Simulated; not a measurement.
Timings for CCl2FSi: PBE0, MP2 and more

CCl2FSi has 5 atoms, and is taken here with a charge of +1 and with spin multiplicity 3, which need not be its ground state. A run at the MP2/def2-TZVPP level (188 basis functions) took 9.6 s, on 1 thread of an Intel Xeon Platinum 8259CL (Cascade Lake).

Neighbour distances: Si–Cl 1.97 Å, C–Cl 1.61 Å, Si–F 1.57 Å, Si–C 1.75 Å. Single points, run with an electronic-structure code. Settings: unrestricted. Each run used 1 thread of an Intel Xeon Platinum 8259CL (Cascade Lake).

Method   Basis                       Energy (hartree)  Correlation energy (hartree)  Wall time  Notes
PBE0     def2-TZVPD (212 functions)  −1347.05751       –                             21 s       also forces
MP2      def2-TZVPP (188 functions)  −1345.87904       −0.81677                      9.6 s      17 frozen orbitals
CCSD(T)  def2-SVP (82 functions)     −1345.12058       −0.66979                      16 s       17 frozen orbitals

No ratio to PBE0/def2-TZVPD is drawn for MP2/def2-TZVPP or CCSD(T)/def2-SVP, since the runs differ in settings.

The MP2/def2-TZVPP run was launched with:
    dft run input.yaml --threads 1 --pin off --max-ram 2610MiB --events-out events.jsonl --progress --plain --runs-dir runs

Each time is the wall time of a single run on a host shared with other jobs, which makes it rough. The program was a development build of December 2026, and later builds may differ in speed. Unless noted, its times include a search for a lower state from other starts. The results hold for the settings shown, and need not be converged.
